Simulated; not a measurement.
How long does CCSD(T) take for TiSiH4O4Cl4?

TiSiH4O4Cl4 has 14 atoms, and is taken here as neutral and with spin multiplicity 1. A run at the CCSD(T)/def2-TZVPP level took 57 s, on one NVIDIA H100 GPU and 4 threads of an AMD EPYC 7R13 (Zen 3).

Neighbour distances: Ti–Cl 2.16 to 2.27 Å, Ti–O 2.16 Å, Si–O 1.63 to 1.72 Å, O–H 0.96 to 0.97 Å. Single points, computed with an electronic-structure code. Settings: def2-TZVPP. Each one ran with one NVIDIA H100 GPU and 4 threads of an AMD EPYC 7R13 (Zen 3).

Method     Energy (hartree)  Dipole (D)  Wall time  Notes
LDA        −3272.54691       2.09        2.3 s      also forces
PBE-D4     −3282.38216       2.19        2.2 s      also forces
B97M-V     −3282.94666       2.28        4.2 s      also forces
r²SCAN-D4  −3283.49703       2.26        3.1 s      also forces
B3LYP-D4   −3283.91027       2.20        3.2 s      also forces
PBE0-D4    −3282.55148       2.25        3.1 s      also forces
ωB97M-V    −3283.53586       2.26        4.2 s      also forces
B2PLYP     −3282.80590       –           3.4 s
MP2        −3280.10451       –           2.5 s
CCSD(T)    −3280.26414       –           57 s

No ratio to PBE-D4 is drawn for the higher levels, because of different settings or a GPU on a shared host.

Each time is the wall time of a single run on a shared host, where other jobs can slow it. Other jobs may have used the GPU too. The times of the program are those of a development build of December 2026. Unless noted, its times include a search for a lower state from other starts. The results hold for the settings shown, and need not be converged.
